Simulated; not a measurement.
BPNH5Cl2: results and run times by method

BPNH5Cl2 has 10 atoms, and is taken here as neutral and with spin multiplicity 1. A geometry optimisation at the PBE0-D4/def2-SVP level (107 basis functions) took 35 s, on 2 threads of an Intel Xeon Platinum 8259CL (Cascade Lake). Every run below took under five minutes.

Neighbour distances at the start: B–Cl 1.76 to 1.83 Å, B–N 1.38 Å, P–H 1.43 Å, N–H 1.01 Å. No bond of normal length joins BNH2Cl2 and PH3, which come within 2.58 Å. Geometry optimisation, run with an electronic-structure code. Settings: def2-SVP (107 functions). PBE0-D4 took 35 s on 2 threads of an Intel Xeon Platinum 8259CL (Cascade Lake). Result: energy −1343.50634 hartree, dipole 1.99 D.

Neighbour distances at the start: B–Cl 1.78 Å, B–N 1.47 Å, P–H 1.43 to 1.44 Å, N–H 1.02 Å. No bond of normal length joins BNH2Cl2 and PH3, which come within 2.27 Å. Geometry optimisation, computed with an electronic-structure code. Settings: def2-SVP (107 functions). BLYP took 74 s on 2 threads of an Arm Neoverse V1. Result: energy −1343.96850 hartree, dipole 2.91 D.

The PBE0-D4 run was launched with:
    dft run input.yaml --threads 2 --pin off --max-ram 3072MiB --backend cpu --events-out ev --progress --plain --runs-dir out

Times are wall-clock times, each measured once on a shared host, where other jobs can slow it. The times of the program are those of a development build of December 2026. Unless noted, its times include a search for a lower state from other starts. The results hold for the settings shown, and need not be converged.
